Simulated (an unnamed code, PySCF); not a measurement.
# What PBE and CCSD cost for C2H4FNO

C2H4FNO (SMILES NC=C(O)F) has 9 atoms, and is taken here as neutral and with spin multiplicity 1. A run at the CCSD/6-31+G* level (98 basis functions) finished in 29 s in PySCF, on 1 thread of an Intel Xeon at 2.7 GHz.

Neighbour distances include: C–F 1.34 Å, C–O 1.35 Å, C–N 1.40 Å, C–C 1.32 Å. Single points, computed with PySCF 2.14.0. Each run used 1 thread of an Intel Xeon at 2.7 GHz.

| Method | Basis | Energy (hartree) | Correlation energy (hartree) | HOMO–LUMO gap (eV) | Dipole (D) | Wall time | Notes |
| --- | --- | --- | --- | --- | --- | --- | --- |
| PBE | cc-pVDZ (90 functions) | −308.08222 | – | 4.57 | 1.14 | 40 s | also forces |
| HF | def2-SVP (90 functions) | −306.53944 | – | 13.20 | 1.10 | 11 s | also forces |
| B3LYP | 6-31G* (83 functions) | −308.38708 | – | 6.60 | 0.95 | 28 s | Cartesian functions; also forces |
| PBE0 | def2-SVP (90 functions) | −307.84563 | – | 6.96 | 1.14 | 36 s | also forces |
| MP2 | 6-31G** (90 functions) | −307.55598 | −0.77598 | – | – | 15 s | 5 frozen orbitals; also forces |
| CCSD | 6-31+G* (98 functions) | −307.57321 | −0.79653 | – | – | 29 s | 5 frozen orbitals |

With matching settings and hardware, PBE0/def2-SVP took about 3.2 times as long as HF/def2-SVP. No ratio to HF/def2-SVP is drawn for B3LYP/6-31G*, MP2/6-31G** or CCSD/6-31+G*, since the runs differ in settings.

Neighbour distances at the start include: C–F 1.37 Å, C–O 1.28 Å, C–N 1.33 Å, C–C 1.33 Å. Geometry optimisations, computed with the unnamed code.

| Method | Basis | Energy (hartree) | Dipole (D) | Hardware |
| --- | --- | --- | --- | --- |
| PBE | def2-SVP (90 functions) | −307.83985 | 1.23 | 1 thread, Intel Xeon at 2.5 GHz (Skylake/Cascade Lake) |
| PBE0-D4 | cc-pVDZ (90 functions) | −308.09839 | 1.07 | 1 thread, Arm Neoverse N1 |

The CCSD/6-31+G* run was launched with `OMP_NUM_THREADS=1 python job.py`.

Times are wall-clock times, each measured once on a shared host, where other jobs can slow it. The unnamed code was a development build of December 2026. The results hold for the settings shown, and need not be converged.
